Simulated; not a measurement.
# Timings for C4H7BGeS: r²SCAN, CCSD(T) and more

C4H7BGeS (SMILES Bc1ccs[c]1[GeH3]) has 14 atoms, and is taken here as neutral and with spin multiplicity 1. A run at the CCSD(T)/def2-SVP level (155 basis functions) took 2.0 min, on 2 threads of an Intel Xeon at 2.5 GHz (Skylake/Cascade Lake). Every run below took under five minutes.

Neighbour distances include: Ge–C 1.96 Å, C–S 1.72 to 1.74 Å, C–C 1.37 to 1.44 Å, B–C 1.53 Å. Single points, run with an electronic-structure code. Hardware for each run: 2 threads of an Intel Xeon at 2.5 GHz (Skylake/Cascade Lake).

| Method | Basis | Energy (hartree) | Correlation energy (hartree) | Wall time | Notes |
| --- | --- | --- | --- | --- | --- |
| MP2 | def2-TZVPP (343 functions) | −2654.34173 | −1.17205 | 51 s | 19 frozen orbitals |
| CCSD(T) | def2-SVP (155 functions) | −2653.63321 | −1.06410 | 2.0 min | 19 frozen orbitals |

No ratio is drawn from the two times, since the runs differ in settings.

Another geometry was used too. Neighbour distances include: Ge–C 1.94 Å, C–S 1.72 Å, C–C 1.35 to 1.43 Å, B–C 1.53 Å. Single point, run with an electronic-structure code. Settings: def2-SVP (155 functions); no search from other starts. r²SCAN-D4 took 7.8 s on 2 threads of an Intel Xeon at 2.5 GHz (Skylake/Cascade Lake). Result: energy −2655.98698 hartree, HOMO–LUMO gap 3.77 eV.

The CCSD(T)/def2-SVP run was launched with `dft run input.yaml --threads 2 --pin off --max-ram 5220MiB --events-out events.jsonl --progress --plain --runs-dir runs`.

Times are wall-clock times, each measured once on a host shared with other jobs, which makes it rough. The times of the program are those of a development build of December 2026. Unless noted, its times include a search for a lower state from other starts. Results belong to these settings; their convergence is not shown here.
